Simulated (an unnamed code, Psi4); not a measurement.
# C2H7NSi at 13 levels of theory: results, times and hardware

C2H7NSi (SMILES CN(C)[SiH]) has 11 atoms, and is taken here as neutral and with spin multiplicity 1. A run at the CCSD(T)/def2-TZVPP level (233 basis functions) finished in 51 s in the unnamed code, on 4 threads of an Arm Neoverse V2.

Neighbour distances: Si–N 1.71 Å, C–N 1.45 Å, Si–H 1.53 Å, C–H 1.09 to 1.10 Å. Single points, run with the unnamed code. Each one ran with 4 threads of an Arm Neoverse V2.

| Method | Basis | Energy (hartree) | Correlation energy (hartree) | HOMO–LUMO gap (eV) | Dipole (D) | Wall time | Notes |
| --- | --- | --- | --- | --- | --- | --- | --- |
| LDA | def2-TZVPP (233 functions) | −422.32605 | – | 2.77 | – | 0.90 s |  |
| revPBE-D4 | def2-TZVPP (233 functions) | −424.62261 | – | 2.89 | – | 1.6 s |  |
| B97M-V | def2-TZVPP (233 functions) | −424.61628 | – | 3.28 | – | 6.5 s |  |
| r²SCAN-D4 | def2-TZVPP (233 functions) | −424.58627 | – | 3.18 | 2.44 | 3.3 s | also forces |
| CAM-B3LYP-D4 | def2-TZVPP (233 functions) | −424.63918 | – | 7.12 | – | 2.1 s |  |
| HSE06-D4 | def2-TZVPP (233 functions) | −424.40190 | – | 3.97 | – | 1.9 s |  |
| PBE0-D4 | def2-TZVPP (233 functions) | −424.41690 | – | 4.75 | – | 1.7 s |  |
| PBE-QIDH | def2-TZVPP (233 functions) | −424.30415 | – | – | – | 3.9 s | 8 frozen orbitals |
| MP2 | def2-QZVPP (451 functions) | −423.95337 | −0.71808 | – | – | 16 s | 8 frozen orbitals |
| RPA@PBE | def2-TZVPP (233 functions) | −424.32516 | −1.15211 | – | – | 3.6 s | 8 frozen orbitals |
| CCSD(T) | def2-TZVPP (233 functions) | −423.96908 | −0.74921 | – | – | 51 s | 8 frozen orbitals |

At the same numerical settings on the same kind of machine, PBE-QIDH/def2-TZVPP took about 2.5 times as long as revPBE-D4/def2-TZVPP, RPA@PBE/def2-TZVPP about 2.3 times and CCSD(T)/def2-TZVPP about 33 times. No ratio to revPBE-D4/def2-TZVPP is drawn for r²SCAN-D4/def2-TZVPP or MP2/def2-QZVPP, since the runs differ in settings.

Neighbour distances: Si–N 1.71 Å, C–N 1.45 Å, Si–H 1.53 Å, C–H 1.09 to 1.10 Å. Single points, computed with Psi4 1.11. Settings: density fitting. Each run used 2 threads of an AMD EPYC 7R43 (Zen 3).

| Method | Basis | Energy (hartree) | Correlation energy (hartree) | HOMO–LUMO gap (eV) | Dipole (D) | Notes |
| --- | --- | --- | --- | --- | --- | --- |
| PBE-D4 | def2-TZVPP (233 functions) | −424.37520 | – | 2.87 | 2.38 |  |
| r²SCAN-D4 | def2-TZVPP (233 functions) | −424.58636 | – | 3.18 | 2.44 |  |
| B3LYP-D4 | def2-TZVPP (233 functions) | −424.74094 | – | 4.39 | 2.18 |  |
| MP2 | def2-QZVPP (451 functions) | −423.95307 | −0.71787 | – | – | 8 frozen orbitals; density fitting for correlation |
| CCSD(T) | def2-TZVPP (233 functions) | −423.96955 | −0.74974 | – | – | 8 frozen orbitals; density fitting for correlation |

No ratio to PBE-D4/def2-TZVPP is drawn for the higher levels, since the runs differ in settings.

The CCSD(T)/def2-TZVPP (unnamed code) run was launched with `dft run in.yaml --threads 4 --pin off --events-out ev --progress --plain --max-ram 10444MiB`.

Times are wall-clock times, each measured once on a shared host, where other jobs can slow it. The unnamed code was a development build of December 2026, and later builds may differ in speed. Unless noted, its times include a search for a lower state from other starts. The results hold for the settings shown, and need not be converged.
